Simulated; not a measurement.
# The cost of calculations on HfCu2

The system is a crystal of composition HfCu2. A run at the r²SCAN level (6 atoms, 4×4×4 k mesh) finished in 11 s, on 1 thread of an Arm Neoverse V1.

Starting cell: 6 atoms, space group Fd-3m, edges of 4.956 Å, angles of 60°, 14.35 Å³ per atom. Relaxation of cell and atoms, run with an electronic-structure code. Settings: plane waves to 420 eV with PAW; a 10×10×10 k mesh; no spin polarisation. PBEsol took 64 s on 1 thread of an Arm Neoverse V1. Result: relaxed volume 14.29 Å³/atom, no gap.

Another cell: 6 atoms, space group Fd-3m, edges of 4.978 Å, angles of 60°, 14.54 Å³ per atom. Single point with forces and stress, computed with an electronic-structure code. Settings: plane waves to 500 eV with PAW; a 4×4×4 k mesh; no spin polarisation. r²SCAN took 11 s on 1 thread of an Arm Neoverse V1. Result: no gap, pressure 0.2 GPa.

The r²SCAN run was launched with `dft run input.yaml --threads 1 --pin off --max-ram 2560MiB --backend cpu --events-out ev --progress --plain --runs-dir out`.

Times are wall-clock times, each measured once on a shared host, where other jobs can slow it. The times of the program are those of a development build of December 2026. Results belong to these settings; their convergence is not shown here.
